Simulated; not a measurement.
# How long does r²SCAN take for C2HFIn?

C2HFIn has 5 atoms, and is taken here with a charge of +1 and with spin multiplicity 3, which need not be its ground state. A run at the r²SCAN-D4/def2-SVP level (73 basis functions) finished in 8.4 s, on 1 thread of an AMD EPYC (Zen 3).

Neighbour distances: In–C 2.71 Å, C–F 1.36 Å, C–C 1.29 Å, C–H 1.09 Å. Single points, computed with an electronic-structure code. Settings: unrestricted. Each one ran with 1 thread of an AMD EPYC (Zen 3).

| Method | Basis | Energy (hartree) | Wall time | Notes |
| --- | --- | --- | --- | --- |
| r²SCAN-D4 | def2-SVP (73 functions) | −366.20334 | 8.4 s | no search from other starts; core potential |
| HF | STO-3G (43 functions) | −5855.96173 | 8.4 s |  |

No cost ratio is given, since the runs differ in settings. ⟨S²⟩ of the unrestricted determinant reaches 2.26, against 2.00 for a pure spin state.

The r²SCAN-D4/def2-SVP run was launched with `dft run input.yaml --threads 1 --pin off --max-ram 2610MiB --events-out events.jsonl --progress --plain --runs-dir runs`.

Times are wall-clock times, each measured once on a shared host, where other jobs can slow it. The times of the program are those of a development build of December 2026. Unless noted, its times include a search for a lower state from other starts. The results hold for the settings shown, and need not be converged.
